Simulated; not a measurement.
The cost of calculations on C4H5Cl3

C4H5Cl3 (SMILES ClC(Cl)C1CC1Cl) has 12 atoms, and is taken here as neutral and with spin multiplicity 1. A run at the CCSD(T)/def2-SVP level (135 basis functions) finished in 16 s, on 4 threads of an Arm Neoverse V2. Every run below took under a minute.

Neighbour distances: C–Cl 1.77 to 1.81 Å, C–C 1.50 to 1.51 Å, C–H 1.10 to 1.11 Å. Single points, computed with an electronic-structure code. Hardware for each run: 4 threads of an Arm Neoverse V2.

Method   Basis                       Energy (hartree)  Correlation energy (hartree)  Wall time  Notes
MP2      def2-TZVPP (320 functions)  −1534.16718       −1.23757                      6.9 s      19 frozen orbitals
CCSD(T)  def2-SVP (135 functions)    −1533.33773       −1.05291                      16 s       19 frozen orbitals

No ratio is drawn from the two times, since the runs differ in settings.

Another geometry was used too. Neighbour distances: C–Cl 1.75 to 1.78 Å, C–C 1.49 to 1.51 Å, C–H 1.08 to 1.09 Å. Single point, run with an electronic-structure code. Settings: def2-SVP (135 functions); no search from other starts. r²SCAN-D4 took 1.8 s on 4 threads of an Arm Neoverse V2. Result: energy −1535.27656 hartree.

The CCSD(T)/def2-SVP run was launched with:
    dft run input.yaml --threads 4 --pin off --max-ram 7830MiB --events-out events.jsonl --progress --plain --runs-dir runs

Each time is the wall time of a single run on a shared host, where other jobs can slow it. The times of the program are those of a development build of December 2026. Unless noted, its times include a search for a lower state from other starts. The results hold for the settings shown, and need not be converged.
